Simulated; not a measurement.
# InSi6: results and run times by method

InSi6 has 7 atoms, and is taken here with a charge of −1 and with spin multiplicity 1. A run at the CCSD(T)/def2-SVPD level (176 basis functions) took 54 s, on 4 threads of an Arm Neoverse V2, building on an earlier run.

Neighbour distances: In–Si 2.50 to 2.82 Å, Si–Si 2.22 to 2.42 Å. Single points, run with an electronic-structure code. Settings: no search from other starts. Each one ran with 4 threads of an Arm Neoverse V2.

| Method | Basis | Energy (hartree) | Correlation energy (hartree) | HOMO–LUMO gap (eV) | Wall time | Notes |
| --- | --- | --- | --- | --- | --- | --- |
| LDA | def2-TZVPD (314 functions) | −1920.02344 | – | 1.12 | 3.5 s | core potential; started from an earlier run |
| PBE-D4 | def2-TZVPD (314 functions) | −1926.35475 | – | 1.14 | 8.0 s | core potential; started from an earlier run; also forces |
| r²SCAN-D4 | def2-TZVPD (314 functions) | −1927.10679 | – | 1.31 | 14 s | core potential; started from an earlier run |
| HF | STO-3G (81 functions) | −7396.05392 | – | 6.25 | 0.80 s |  |
| B3LYP-D4 | def2-TZVPD (314 functions) | −1927.35511 | – | 1.99 | 15 s | core potential; started from an earlier run |
| PBE0-D4 | def2-TZVPD (314 functions) | −1926.47559 | – | 2.28 | 17 s | core potential; started from an earlier run |
| ωB97X-V | def2-TZVPD (314 functions) | −1926.80710 | – | 5.44 | 30 s | core potential; started from an earlier run |
| MP2 | def2-TZVPD (314 functions) | −1923.77076 | −1.01661 | – | 14 s | 34 frozen orbitals; core potential; started from an earlier run |
| CCSD(T) | def2-SVPD (176 functions) | −1922.94953 | −0.78929 | – | 54 s | 34 frozen orbitals; core potential; started from an earlier run |

No ratio to PBE-D4/def2-TZVPD is drawn for the higher levels, since the runs differ in settings. The highest filled level lies above zero in at least one run, where the extra charge is then held only by the finite basis.

The CCSD(T)/def2-SVPD run was launched with `dft run in.yaml --threads 4 --pin off --events-out ev --progress --plain --max-ram 4787MiB`.

Each time is the wall time of a single run on a shared host, where other jobs can slow it. The program was a development build of December 2026, and later builds may differ in speed. Results belong to these settings; their convergence is not shown here.
